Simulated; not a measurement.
The cost of calculations on GeH3SO

GeH3SO has 6 atoms, and is taken here with a charge of −1 and with spin multiplicity 1. A run at the CCSD(T)/def2-TZVPPD level (196 basis functions) finished in 95 s, on 2 threads of an Arm Neoverse V2. Every run below took under five minutes.

Neighbour distances: Ge–O 1.75 Å, Ge–H 1.62 Å, S–H 1.34 Å, O–H 1.03 Å. No bond of normal length joins GeH2O and HS, which come within 2.00 Å. Single points, run with an electronic-structure code. Settings: def2-TZVPPD (196 functions). Hardware for each run: 2 threads of an Arm Neoverse V2.

Method     Energy (hartree)  Correlation energy (hartree)  HOMO–LUMO gap (eV)  Wall time  Notes
PBE-D4     −2551.76949       –                             –                   3.1 s
r²SCAN-D4  −2552.25269       –                             –                   7.0 s
B3LYP-D4   −2552.40881       –                             –                   3.9 s
PBE0-D4    −2551.84479       –                             2.61                3.5 s
ωB97M-V    −2552.16225       –                             –                   11 s
CCSD(T)    −2550.33033       −0.75019                      –                   95 s       15 frozen orbitals

On like hardware and at like settings, r²SCAN-D4 took about 2.3 times as long as PBE-D4, ωB97M-V about 3.4 times and CCSD(T) about 30 times.

The CCSD(T) run was launched with:
    dft run in.yaml --threads 2 --pin off --events-out ev --progress --plain --max-ram 4352MiB

Each time is the wall time of a single run on a host shared with other jobs, which makes it rough. The program was a development build of December 2026, and later builds may differ in speed. Unless noted, its times include a search for a lower state from other starts. Results belong to these settings; their convergence is not shown here.
